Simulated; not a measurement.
# How long does CCSD(T) take for C3HN3S?

C3HN3S (SMILES N#Cc1cnns1) has 8 atoms, and is taken here as neutral and with spin multiplicity 1. A run at the CCSD(T)/def2-SVP level (107 basis functions) took 14 s, on 2 threads of an Intel Xeon at 2.7 GHz.

Neighbour distances include: N–S 1.74 Å, C–S 1.71 Å, N–N 1.27 Å, C–N 1.17 to 1.36 Å. Single points, run with an electronic-structure code. Each run used 2 threads of an Intel Xeon at 2.7 GHz.

| Method | Basis | Energy (hartree) | Correlation energy (hartree) | Wall time | Notes |
| --- | --- | --- | --- | --- | --- |
| MP2 | def2-TZVPP (242 functions) | −676.31724 | −1.22372 | 9.0 s | 11 frozen orbitals |
| CCSD(T) | def2-SVP (107 functions) | −675.68771 | −1.06356 | 14 s | 11 frozen orbitals |

No ratio is drawn from the two times, since the runs differ in settings.

Another geometry was used too. Neighbour distances include: N–S 1.65 Å, C–S 1.73 Å, N–N 1.26 Å, C–N 1.15 to 1.33 Å. Single point, computed with an electronic-structure code. Settings: def2-SVP (107 functions); no search from other starts. r²SCAN-D4 took 2.9 s on 2 threads of an Intel Xeon at 2.7 GHz. Result: energy −676.78251 hartree.

The CCSD(T)/def2-SVP run was launched with `dft run input.yaml --threads 2 --pin off --max-ram 4350MiB --events-out events.jsonl --progress --plain --runs-dir runs`.

Each time is the wall time of a single run on a shared host, where other jobs can slow it. The times of the program are those of a development build of December 2026. Unless noted, its times include a search for a lower state from other starts. Results belong to these settings; their convergence is not shown here.
